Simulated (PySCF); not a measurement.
# C5H15Ge2N: results and run times by method

C5H15Ge2N (SMILES C[CH]1[CH2][GeH]([N](C)C)[GeH2]1) has 23 atoms, and is taken here as neutral and with spin multiplicity 1. A run at the PBE0/def2-SVP level (223 basis functions) took 31 s in PySCF, on 1 thread of an Intel Xeon Platinum 8375C (Ice Lake). Every run below took under a minute.

Neighbour distances include: Ge–Ge 2.48 Å, Ge–N 1.84 Å, Ge–C 2.02 to 2.03 Å, C–N 1.44 Å. NMR calculation, run with PySCF 2.14.0 (with in-house routines). Settings: 6-31G* (178 functions); density fitting. mPW1PW91 took 56 s on 1 thread of an Intel Xeon Platinum 8375C (Ice Lake). Result: mean C shielding 159.8 ppm, mean H shielding 29.48 ppm, HOMO–LUMO gap 5.90 eV.

The geometry is the same as above. Single point, computed with PySCF 2.14.0 (with in-house routines). Settings: def2-SVP (223 functions); density fitting. PBE0 took 31 s on 1 thread of an Intel Xeon Platinum 8375C (Ice Lake). Result: energy −4406.76267 hartree, HOMO–LUMO gap 6.00 eV, dipole 0.82 D.

Times are wall-clock times, each measured once on a host shared with other jobs, which makes it rough. Results belong to these settings; their convergence is not shown here.
